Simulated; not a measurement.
# How long does r²SCAN take for C5H5FOS?

C5H5FOS (SMILES CSc1ccc(F)o1) has 13 atoms, and is taken here as neutral and with spin multiplicity 1. A run at the r²SCAN-D4/def2-SVP level (141 basis functions) finished in 1.9 s, on 4 threads of an Arm Neoverse V1.

Neighbour distances include: C–S 1.74 to 1.82 Å, C–F 1.33 Å, C–O 1.34 to 1.35 Å, C–C 1.35 to 1.42 Å. Single points, run with an electronic-structure code. Each run used 4 threads of an Arm Neoverse V1.
- r²SCAN-D4 (def2-SVP, 141 functions; no search from other starts): 1.9 s; energy −766.14163 hartree
- HF (STO-3G, 49 functions): 0.20 s; energy −754.97499 hartree

No cost ratio is given, since the runs differ in settings.

The r²SCAN-D4/def2-SVP run was launched with `dft run input.yaml --threads 4 --pin off --max-ram 7830MiB --events-out events.jsonl --progress --plain --runs-dir runs`.

Each time is the wall time of a single run on a shared host, where other jobs can slow it. The times of the program are those of a development build of December 2026. Unless noted, its times include a search for a lower state from other starts. The results hold for the settings shown, and need not be converged.
